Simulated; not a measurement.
CuCl2: results and run times by method

The system is a crystal of composition CuCl2. A run at the r²SCAN level (3 atoms, 6×6×4 k mesh) took 46 s, on 1 thread of an Arm Neoverse V2. Every run below took under ten minutes.

Cell: 3 atoms, space group C2/m, edges of 3.826, 3.826 and 6.635 Å, angles of 116.4°, 116.4° and 51.1°, 21.92 Å³ per atom. Single points with forces and stress, computed with an electronic-structure code.

Method  Basis        k mesh   Gap (eV)  Pressure (GPa)  Largest force (eV/Å)  Net moment (μB)  Wall time  Hardware                   Notes
LDA     PAW, 420 eV  14×14×8  none      −3.4            0.265                 –                90 s       1 thread, Arm Neoverse V1  no spin polarisation; also analysis of states
r²SCAN  PAW, 500 eV  6×6×4    0.78      1.4             0.243                 1.00             46 s       1 thread, Arm Neoverse V2  spin-polarised; also populations

No cost ratio is given, since the runs differ in hardware and settings.

The starting cell is the same as above. Relaxation of cell and atoms, computed with an electronic-structure code. Further output: populations. Settings: plane waves to 500 eV with PAW; a 10×10×6 k mesh; spin-polarised. r²SCAN took 8.2 min on 1 thread of an Arm Neoverse V2. Result: relaxed volume 22.85 Å³/atom, gap 0.77 eV, net moment 1.00 μB.

The r²SCAN (single point) run was launched with:
    dft run input.yaml --threads 1 --pin off --max-ram 2560MiB --backend cpu --events-out ev --progress --plain --runs-dir out

Each time is the wall time of a single run on a host shared with other jobs, which makes it rough. The program was a development build of December 2026, and later builds may differ in speed. With spin, its times can include a search for a lower state. Gaps are read on the k mesh, which can miss the band edges. Some runs may not have reached the lowest state. Results belong to these settings; their convergence is not shown here.
